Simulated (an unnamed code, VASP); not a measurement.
How long does HSE06 take for CdZnSeS?

The system is an interface cell of composition CdZnSeS. A run at the HSE06 level (4 atoms, 4×4×2 k mesh) finished in 26 min in VASP, with 1 MPI rank on an Intel Xeon.

Cell: 4 atoms, edges of 4.119, 4.119 and 5.598 Å, angles of 90°. Single points with forces and stress, run with VASP 6.6.1. Settings: plane waves to 400 eV with PAW (Cd, S, Se, Zn); no spin polarisation. Each run used 1 MPI rank on an Intel Xeon.

Method  k mesh  Gap (eV)  Largest force (eV/Å)  Wall time
PBEsol  6×6×4   0.97      0.035                 42 s
HSE06   4×4×2   2.13      0.036                 26 min

No cost ratio is given, since the runs differ in settings. The time of HSE06 includes a first step with PBE, which took 19 s.

The cell is the same as above. Single point with forces, populations and analysis of states, computed with the unnamed code. Settings: plane waves to 420 eV with PAW; a 4×4×2 k mesh; no spin polarisation. HSE06 result: gap 2.13 eV, largest force 0.051 eV/Å.

Each step of the HSE06 (VASP) run was launched with:
    mpirun -np 1 vasp_std > vasp.out

Each time is the wall time of a single run on a shared host, where other jobs can slow it. The unnamed code was a development build of December 2026. Gaps lie between the cell's highest filled and lowest empty level on the k mesh. The results hold for the settings shown, and need not be converged.
